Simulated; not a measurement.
# The cost of calculations on CH3AlFK

CH3AlFK (SMILES [CH3][Al]([F])[K]) has 7 atoms, and is taken here as neutral and with spin multiplicity 1. A run at the CCSD(T)/def2-TZVP level (150 basis functions) finished in 30 s, on 2 threads of an Arm Neoverse V1. Every run below took under a minute.

Neighbour distances: K–Al 3.38 Å, Al–F 1.71 Å, Al–C 2.00 Å, C–H 1.11 Å. Single points, computed with an electronic-structure code. Each run used 2 threads of an Arm Neoverse V1.
- PBE0 (def2-TZVPD, 183 functions; also forces): 6.0 s; energy −981.82075 hartree, HOMO–LUMO gap 2.71 eV, dipole 10.04 D
- CCSD(T) (def2-TZVP, 150 functions; 12 frozen orbitals): 30 s; energy −980.98497 hartree, correlation energy −0.72160 hartree

No ratio is drawn from the two times, since the runs differ in settings.

Another geometry was used too. Neighbour distances: K–Al 3.02 Å, Al–F 1.69 Å, Al–C 2.02 Å, C–H 1.10 Å. Single point, run with an electronic-structure code. Settings: def2-SVP (85 functions); no search from other starts. r²SCAN-D4 took 1.9 s on 2 threads of an Arm Neoverse V1. Result: energy −981.77411 hartree.

The CCSD(T)/def2-TZVP run was launched with `dft run input.yaml --threads 2 --pin off --max-ram 4350MiB --events-out events.jsonl --progress --plain --runs-dir runs`.

Times are wall-clock times, each measured once on a host shared with other jobs, which makes it rough. The program was a development build of December 2026, and later builds may differ in speed. Unless noted, its times include a search for a lower state from other starts. The results hold for the settings shown, and need not be converged.
